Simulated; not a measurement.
# How long does r²SCAN take for DyZn5?

The system is a crystal of composition DyZn5. A run at the r²SCAN+U level (6 atoms, 4×4×5 k mesh) took 16 s, on 2 threads of an Intel Xeon 6975P-C (Granite Rapids). Every run below took under a minute.

Cell: 6 atoms, space group P6/mmm, edges of 5.411, 5.411 and 4.199 Å, angles of 90°, 90° and 120°, 17.75 Å³ per atom. Single point with forces and stress, run with an electronic-structure code. Settings: plane waves to 500 eV with PAW; a 4×4×5 k mesh; spin-polarised; total moment held. r²SCAN+U (U = 2.2 eV on Dy) took 16 s on 2 threads of an Intel Xeon 6975P-C (Granite Rapids). Result: no gap, pressure −3.2 GPa, net moment 7.14 μB.

Another cell: 12 atoms, space group P6/mmm, edges of 5.411, 9.372 and 4.199 Å, angles of 90°, 17.75 Å³ per atom. Single point with forces, stress and fields on a grid, computed with an electronic-structure code. Settings: plane waves to 420 eV with PAW; a 3×2×4 k mesh; no spin polarisation. PBE+U (U = 4.5 eV on Dy) took 28 s on 4 threads of an AMD EPYC 7R43 (Zen 3). Result: no gap, pressure 0.4 GPa, largest force 0.033 eV/Å.

The r²SCAN+U run was launched with `dft run input.yaml --threads 2 --pin off --max-ram 5120MiB --backend cpu --events-out ev --progress --plain --runs-dir out`.

Each time is the wall time of a single run on a shared host, where other jobs can slow it. The program was a development build of December 2026, and later builds may differ in speed. Some runs may not have reached the lowest state. Results belong to these settings; their convergence is not shown here.
